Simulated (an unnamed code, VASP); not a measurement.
# Cs3Au: results and run times by method

The system is a crystal of composition Cs3Au. A relaxation of cell and atoms at the r²SCAN level (4 atoms, 8×8×8 k mesh) needed 1.7 min in the unnamed code, on 1 thread of an Intel Xeon Platinum 8259CL (Cascade Lake).

Starting cell: 4 atoms, space group Fm-3m, edges of 6.318 Å, angles of 60°, 44.58 Å³ per atom. Relaxation of cell and atoms, run with the unnamed code. Settings: plane waves to 500 eV with PAW; an 8×8×8 k mesh; no spin polarisation. r²SCAN took 1.7 min on 1 thread of an Intel Xeon Platinum 8259CL (Cascade Lake). Result: relaxed volume 54.11 Å³/atom, no gap.

Another cell: 4 atoms, space group Fm-3m, edges of 6.976 Å, angles of 60°, 60.02 Å³ per atom. Single point, computed with VASP 6.6.1. Settings: plane waves to 500 eV with PAW (Au, Cs_sv); a 10×10×10 k mesh; no spin polarisation; PBE. Result: no gap, pressure 0.0 GPa.

The r²SCAN run was launched with `dft run input.yaml --threads 1 --pin off --max-ram 2560MiB --backend cpu --events-out ev --progress --plain --runs-dir out`.

Times are wall-clock times, each measured once on a host shared with other jobs, which makes it rough. The unnamed code was a development build of December 2026, and later builds may differ in speed. The results hold for the settings shown, and need not be converged.
